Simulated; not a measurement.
# ZrPb2O4: results and run times by method

The system is a crystal of composition ZrPb2O4. A run at the r²SCAN level (14 atoms, 6×6×6 k mesh) needed 81 s, on 1 thread of an Intel Xeon Platinum 8488C (Sapphire Rapids). Every run below took under five minutes.

Cell: 14 atoms, space group Cmce, edges of 7.077, 7.077 and 5.993 Å, angles of 90°, 90° and 131.1°, 16.15 Å³ per atom. Single points with forces and stress, run with an electronic-structure code. Settings: a 6×6×6 k mesh; no spin polarisation. Each one ran with 1 thread of an Intel Xeon Platinum 8488C (Sapphire Rapids).
- PBE (plane waves to 420 eV with PAW; also bands on a path, DOS, populations and fields on a grid): 3.7 min; gap 2.19 eV, pressure 0.0 GPa, largest force 0.001 eV/Å
- r²SCAN (plane waves to 500 eV with PAW): 81 s; gap 2.53 eV, pressure −3.0 GPa, largest force 0.087 eV/Å

No ratio is drawn from the two times, since the runs differ in settings.

The r²SCAN run was launched with `dft run input.yaml --threads 1 --pin off --max-ram 2560MiB --backend cpu --events-out ev --progress --plain --runs-dir out`.

Times are wall-clock times, each measured once on a host shared with other jobs, which makes it rough. The times of the program are those of a development build of December 2026. Gaps are read on the k mesh, which can miss the band edges. The results hold for the settings shown, and need not be converged.
